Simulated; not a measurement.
Timings for Ti5Al2C3: LDA, r²SCAN and more

The system is a crystal of composition Ti5Al2C3. A relaxation of cell and atoms at the r²SCAN level (10 atoms, 12×12×12 k mesh) finished in 7.9 min, on 2 threads of a virtual AMD Turin (Zen 5).

Starting cell: 10 atoms, space group R-3m, edges of 16.303 Å, angles of 10.8°, 13.25 Å³ per atom. Relaxations of cell and atoms, computed with an electronic-structure code. Settings: a 12×12×12 k mesh; no spin polarisation.

Method  Basis        Relaxed volume (Å³/atom)  Gap (eV)  Wall time  Hardware                                                 Notes
LDA     PAW, 420 eV  12.60                     none      12 min     2 threads, Intel Xeon at 2.5 GHz (Skylake/Cascade Lake)
PBEsol  PAW, 420 eV  12.91                     none      9.0 min    2 threads, Intel Xeon at 2.5 GHz (Skylake/Cascade Lake)
r²SCAN  PAW, 500 eV  13.15                     none      7.9 min    2 threads, virtual AMD Turin (Zen 5)                     also fields on a grid

No ratio to LDA is drawn for r²SCAN, since the runs differ in hardware and settings.

The r²SCAN run was launched with:
    dft run input.yaml --threads 2 --pin off --max-ram 5120MiB --backend cpu --events-out ev --progress --plain --runs-dir out

Each time is the wall time of a single run on a host shared with other jobs, which makes it rough. The program was a development build of December 2026, and later builds may differ in speed. The results hold for the settings shown, and need not be converged.
